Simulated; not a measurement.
# Timings for CH3BFMg: PBE0 and CCSD(T)

CH3BFMg (SMILES [BH+][CH2][Mg][F]) has 7 atoms, and is taken here with a charge of +1 and with spin multiplicity 1. A run at the CCSD(T)/def2-TZVP level (143 basis functions) took 1.8 min, on 1 thread of an AMD EPYC (Zen 3). Every run below took under five minutes.

Neighbour distances include: Mg–F 1.74 Å, Mg–C 2.22 Å, B–C 1.42 Å, C–H 1.11 Å. Single points, run with an electronic-structure code. Hardware for each run: 1 thread of an AMD EPYC (Zen 3).
- PBE0 (def2-TZVPD, 176 functions; also forces): 17 s; energy −364.21367 hartree, HOMO–LUMO gap 6.09 eV
- CCSD(T) (def2-TZVP, 143 functions; 4 frozen orbitals): 1.8 min; energy −363.93130 hartree, correlation energy −0.73262 hartree

No ratio is drawn from the two times, since the runs differ in settings.

The CCSD(T)/def2-TZVP run was launched with `dft run input.yaml --threads 1 --pin off --max-ram 2610MiB --events-out events.jsonl --progress --plain --runs-dir runs`.

Each time is the wall time of a single run on a shared host, where other jobs can slow it. The times of the program are those of a development build of December 2026. Unless noted, its times include a search for a lower state from other starts. The results hold for the settings shown, and need not be converged.
